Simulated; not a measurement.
# The cost of calculations on C2H4BS

C2H4BS (SMILES [CH-]=BSC) has 8 atoms, and is taken here with a charge of −1 and with spin multiplicity 1. A run at the CCSD(T)/def2-TZVPPD level (230 basis functions) needed 36 s, on 2 threads of an AMD EPYC 9R45 (Zen 5). Every run below took under a minute.

Neighbour distances: C–S 1.82 Å, B–S 1.80 Å, B–C 1.32 Å, C–H 1.07 to 1.09 Å. Single points, run with an electronic-structure code. Settings: def2-TZVPPD (230 functions). Each one ran with 2 threads of an AMD EPYC 9R45 (Zen 5).
- PBE-D4: 1.1 s; energy −501.36734 hartree
- r²SCAN-D4: 1.9 s; energy −501.58585 hartree
- B3LYP-D4: 1.6 s; energy −501.71891 hartree
- PBE0-D4: 1.5 s; energy −501.40895 hartree, HOMO–LUMO gap 3.07 eV
- ωB97M-V: 4.3 s; energy −501.60318 hartree
- CCSD(T) (8 frozen orbitals): 36 s; energy −500.96337 hartree, correlation energy −0.70011 hartree

At the same numerical settings on the same kind of machine, r²SCAN-D4 took about 1.7 times as long as PBE-D4, ωB97M-V about 3.9 times and CCSD(T) about 33 times. The highest filled level lies above zero in at least one run, where the extra charge is then held only by the finite basis.

The CCSD(T) run was launched with `dft run in.yaml --threads 2 --pin off --events-out ev --progress --plain --max-ram 4352MiB`.

Each time is the wall time of a single run on a shared host, where other jobs can slow it. The program was a development build of December 2026, and later builds may differ in speed. Unless noted, its times include a search for a lower state from other starts. The results hold for the settings shown, and need not be converged.
